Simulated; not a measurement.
# CH5Ge2N at 2 levels of theory: results, times and hardware

CH5Ge2N (SMILES [CH3][GeH]=[Ge]=[NH]) has 9 atoms, and is taken here as neutral and with spin multiplicity 1. A run at the r²SCAN-D4/def2-SVP level (117 basis functions) finished in 3.6 s, on 2 threads of an Intel Xeon at 2.5 GHz (Skylake/Cascade Lake).

Neighbour distances include: Ge–Ge 2.65 Å, Ge–N 1.64 Å, Ge–C 2.03 Å, Ge–H 1.64 Å. Single points, computed with an electronic-structure code. Hardware for each run: 2 threads of an Intel Xeon at 2.5 GHz (Skylake/Cascade Lake).

| Method | Basis | Energy (hartree) | HOMO–LUMO gap (eV) | Wall time | Notes |
| --- | --- | --- | --- | --- | --- |
| r²SCAN-D4 | def2-SVP (117 functions) | −4249.15335 | 2.10 | 3.6 s | no search from other starts |
| HF | STO-3G (51 functions) | −4197.45791 | – | 0.94 s |  |

No cost ratio is given, since the runs differ in settings.

The r²SCAN-D4/def2-SVP run was launched with `dft run input.yaml --threads 2 --pin off --max-ram 4350MiB --events-out events.jsonl --progress --plain --runs-dir runs`.

Each time is the wall time of a single run on a shared host, where other jobs can slow it. The times of the program are those of a development build of December 2026. Unless noted, its times include a search for a lower state from other starts. The results hold for the settings shown, and need not be converged.
